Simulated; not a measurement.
SiH2OBr at 6 levels of theory: results, times and hardware

SiH2OBr has 5 atoms, and is taken here with a charge of +1 and with spin multiplicity 1. A run at the CCSD(T)/def2-TZVPP level (149 basis functions) took 20 s, on 2 threads of an Arm Neoverse V2.

Neighbour distances: Si–Br 2.40 Å, Si–O 1.50 Å, Br–H 1.44 Å, Si–H 1.47 Å. Single points, computed with an electronic-structure code. Settings: def2-TZVPP (149 functions). Each one ran with 2 threads of an Arm Neoverse V2.

Method     Energy (hartree)  Correlation energy (hartree)  HOMO–LUMO gap (eV)  Wall time  Notes
PBE-D4     −2939.19276       –                             –                   1.1 s
r²SCAN-D4  −2939.72030       –                             –                   2.6 s
B3LYP-D4   −2939.85033       –                             –                   1.7 s
PBE0-D4    −2939.29562       –                             6.74                1.6 s
ωB97M-V    −2939.60891       –                             –                   5.5 s
CCSD(T)    −2937.77393       −0.66862                      –                   20 s       15 frozen orbitals

At the same numerical settings on the same kind of machine, r²SCAN-D4 took about 2.5 times as long as PBE-D4, ωB97M-V about 5.2 times and CCSD(T) about 19 times.

The CCSD(T) run was launched with:
    dft run in.yaml --threads 2 --pin off --events-out ev --progress --plain --max-ram 4352MiB

Times are wall-clock times, each measured once on a host shared with other jobs, which makes it rough. The times of the program are those of a development build of December 2026. Unless noted, its times include a search for a lower state from other starts. Results belong to these settings; their convergence is not shown here.
